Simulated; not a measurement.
# GePNH2O: results and run times by method

GePNH2O (SMILES [NH]1[PH]2=[Ge]1[O]2) has 6 atoms, and is taken here as neutral and with spin multiplicity 3, which need not be its ground state. A run at the PBE0/def2-TZVPD level (192 basis functions) finished in 20 s, on 2 threads of an Arm Neoverse V2. Every run below took under a minute.

Neighbour distances include: Ge–P 2.69 Å, Ge–O 1.87 Å, Ge–N 1.87 Å, P–O 1.67 Å. Single point, computed with an electronic-structure code. Settings: def2-TZVPD (192 functions); unrestricted. PBE0 took 20 s on 2 threads of an Arm Neoverse V2. Result: energy −2549.00428 hartree.

Another geometry was used too. Neighbour distances include: Ge–P 2.65 Å, Ge–O 1.87 Å, Ge–N 1.86 Å, P–O 1.65 Å. Single point, run with an electronic-structure code. Settings: def2-SVP (88 functions); unrestricted; no search from other starts. r²SCAN-D4 took 3.3 s on 2 threads of an Arm Neoverse V2. Result: energy −2548.88621 hartree.

The PBE0/def2-TZVPD run was launched with `dft run input.yaml --threads 2 --pin off --max-ram 4350MiB --events-out events.jsonl --progress --plain --runs-dir runs`.

Times are wall-clock times, each measured once on a shared host, where other jobs can slow it. The program was a development build of December 2026, and later builds may differ in speed. Unless noted, its times include a search for a lower state from other starts. Results belong to these settings; their convergence is not shown here.
